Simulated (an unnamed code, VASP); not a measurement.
# Timings for AgZnF3: PBE, G₀W₀@PBEsol and more

The system is a crystal of composition AgZnF3. A run at the G₀W₀@PBEsol level (5 atoms, 4×4×4 k mesh) took 9.8 min in VASP, with 1 MPI rank on an AMD EPYC (Zen 5).

Cell: 5 atoms, space group Pm-3m, edges of 3.985 Å, angles of 90°, 12.66 Å³ per atom. Single points, run with VASP 6.6.1. Settings: a 4×4×4 k mesh; no spin polarisation.

| Method | Basis | Gap (eV) | Pressure (GPa) | Wall time | Hardware | Notes |
| --- | --- | --- | --- | --- | --- | --- |
| PBE | PAW (Ag, F, Zn), 600 eV | 1.38 | 6.0 | 18 s | 1 MPI rank, Intel Xeon |  |
| r²SCAN | PAW (Ag, F, Zn), 660 eV | 1.97 | 0.2 | 77 s | 1 MPI rank, Intel Xeon |  |
| HSE06 | PAW (Ag, F, Zn), 520 eV | 3.70 | 3.7 | 70 min | 1 MPI rank, AMD EPYC 7R13 (Zen 3) |  |
| PBE0 | PAW (Ag, F, Zn), 520 eV | 4.46 | 3.3 | 47 min | 1 MPI rank, Intel Xeon Platinum 8259CL (Cascade Lake) |  |
| G₀W₀@PBEsol | PAW (Ag_GW, F_GW, Zn_GW), 500 eV | 4.31 | – | 9.8 min | 1 MPI rank, AMD EPYC (Zen 5) | 187 bands; screening to 100 eV; PRECFOCK = Fast |
| G₀W₀@r²SCAN | PAW (Ag_GW, F_GW, Zn_GW), 500 eV | 4.63 | – | 8.0 min | 1 MPI rank, Intel Xeon | 106 bands; screening to 150 eV; PRECFOCK = Fast |

No ratio to PBE is drawn for the higher levels, since the runs differ in hardware or settings. The 4.31 eV of G₀W₀@PBEsol is a quasiparticle gap; its starting point has 1.28 eV. The times of r²SCAN, HSE06 and PBE0 include a first step with PBE, which took 19 s, 15 s and 16 s. Of the 8.0 min for G₀W₀@r²SCAN, the GW step itself took 5.2 min.

The cell is the same as above. Single points with forces, stress and bands on a path, computed with the unnamed code. Settings: no spin polarisation.

| Method | Basis | k mesh | Gap (eV) | Pressure (GPa) | Hardware | Notes |
| --- | --- | --- | --- | --- | --- | --- |
| PBE | PAW, 420 eV | 6×6×6 | 1.44 | 5.8 | 2 threads, AMD EPYC 7R13 (Zen 3) |  |
| r²SCAN | PAW, 500 eV | 6×6×6 | 2.04 | 0.0 | 2 threads, AMD EPYC 7R13 (Zen 3) | also fields on a grid |
| PBE0 | PAW, 420 eV | 4×4×4 | 4.56 | 2.7 | 1 × NVIDIA H100 + 2 threads, AMD EPYC 7R13 (Zen 3) |  |

No ratio to PBE is drawn for r²SCAN or PBE0, since the runs differ in hardware or settings.

Starting cell: 5 atoms, space group Pm-3m, edges of 4.068 Å, angles of 90°, 13.46 Å³ per atom. Relaxations of cell and atoms, run with the unnamed code. Settings: a 6×6×6 k mesh; no spin polarisation. Each run used 2 threads of an AMD EPYC 7R13 (Zen 3).

| Method | Basis | Relaxed volume (Å³/atom) | Gap (eV) | Notes |
| --- | --- | --- | --- | --- |
| PBEsol | PAW, 420 eV | 12.68 | 1.30 |  |
| r²SCAN | PAW, 500 eV | 12.65 | 2.04 | also fields on a grid |

Each step of the G₀W₀@PBEsol run was launched with `mpirun -np 1 vasp_std > vasp.out`.

Times are wall-clock times, each measured once on a shared host, where other jobs can slow it. The unnamed code was a development build of December 2026. Gaps are read on the k mesh, which can miss the band edges. Results belong to these settings; their convergence is not shown here.
